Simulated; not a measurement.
# What HF and r²SCAN cost for AlSiNH4F2

AlSiNH4F2 (SMILES [F][Al-]1([F])[NH2+][SiH2]1) has 9 atoms, and is taken here as neutral and with spin multiplicity 1. A run at the r²SCAN-D4/def2-SVP level (98 basis functions) finished in 0.93 s, on 2 threads of an Intel Xeon 6975P-C (Granite Rapids). Every run below took under ten seconds.

Neighbour distances include: Al–Si 2.37 Å, Al–F 1.65 Å, Si–N 1.99 Å, Al–N 1.98 Å. Single points, computed with an electronic-structure code. Hardware for each run: 2 threads of an Intel Xeon 6975P-C (Granite Rapids).
- r²SCAN-D4 (def2-SVP, 98 functions; no search from other starts): 0.93 s; energy −788.40851 hartree, HOMO–LUMO gap 4.90 eV
- HF (STO-3G, 37 functions): 0.12 s; energy −776.86648 hartree

No cost ratio is given, since the runs differ in settings.

The r²SCAN-D4/def2-SVP run was launched with `dft run input.yaml --threads 2 --pin off --max-ram 4350MiB --events-out events.jsonl --progress --plain --runs-dir runs`.

Times are wall-clock times, each measured once on a shared host, where other jobs can slow it. The times of the program are those of a development build of December 2026. Unless noted, its times include a search for a lower state from other starts. Results belong to these settings; their convergence is not shown here.
